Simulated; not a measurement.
# Timings for CH8NSi: PBE, CCSD(T) and more

CH8NSi has 11 atoms, and is taken here with a charge of +1 and with spin multiplicity 1. A run at the CCSD(T)/def2-TZVPP level (216 basis functions) needed 64 s, on 2 threads of an Arm Neoverse V2. Every run below took under five minutes.

Neighbour distances: Si–C 1.72 Å, Si–H 1.47 Å, N–H 1.02 to 1.09 Å, C–H 1.09 Å. No bond of normal length joins NH4 and CH4Si, which come within 1.83 Å. Single points, run with an electronic-structure code. Settings: def2-TZVPP (216 functions). Each one ran with 2 threads of an Arm Neoverse V2.
- PBE-D4: 1.9 s; energy −386.63731 hartree
- r²SCAN-D4: 3.9 s; energy −386.82787 hartree
- B3LYP-D4: 2.6 s; energy −386.95403 hartree
- PBE0-D4: 2.8 s; energy −386.67639 hartree, HOMO–LUMO gap 5.54 eV
- ωB97M-V: 8.5 s; energy −386.82574 hartree
- CCSD(T) (7 frozen orbitals): 64 s; energy −386.26781 hartree, correlation energy −0.59658 hartree

On like hardware and at like settings, r²SCAN-D4 took about 2.1 times as long as PBE-D4, ωB97M-V about 4.5 times and CCSD(T) about 34 times.

The CCSD(T) run was launched with `dft run in.yaml --threads 2 --pin off --events-out ev --progress --plain --max-ram 4352MiB`.

Times are wall-clock times, each measured once on a host shared with other jobs, which makes it rough. The program was a development build of December 2026, and later builds may differ in speed. Unless noted, its times include a search for a lower state from other starts. The results hold for the settings shown, and need not be converged.
